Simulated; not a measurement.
# Mo3In3Te: results and run times by method

The system is a crystal of composition Mo3In3Te. A run at the r²SCAN level (14 atoms, 6×6×8 k mesh) took 4.2 min, on 1 thread of an Arm Neoverse V2.

Cell: 14 atoms, space group P6_3/m, edges of 9.153, 9.153 and 4.506 Å, angles of 90°, 90° and 120°, 23.35 Å³ per atom. Single points with forces and stress, run with an electronic-structure code. Settings: no spin polarisation.
- PBE (plane waves to 420 eV with PAW; 3×3×4 mesh): 7.8 s on 4 threads of an Arm Neoverse V2; no gap, pressure 0.1 GPa, largest force 0.068 eV/Å
- r²SCAN (plane waves to 500 eV with PAW; 6×6×8 mesh): 4.2 min on 1 thread of an Arm Neoverse V2; no gap, pressure −1.7 GPa, largest force 0.223 eV/Å

No ratio is drawn from the two times, since the runs differ in hardware and settings.

The r²SCAN run was launched with `dft run input.yaml --threads 1 --pin off --max-ram 2560MiB --backend cpu --events-out ev --progress --plain --runs-dir out`.

Times are wall-clock times, each measured once on a shared host, where other jobs can slow it. The program was a development build of December 2026, and later builds may differ in speed. Results belong to these settings; their convergence is not shown here.
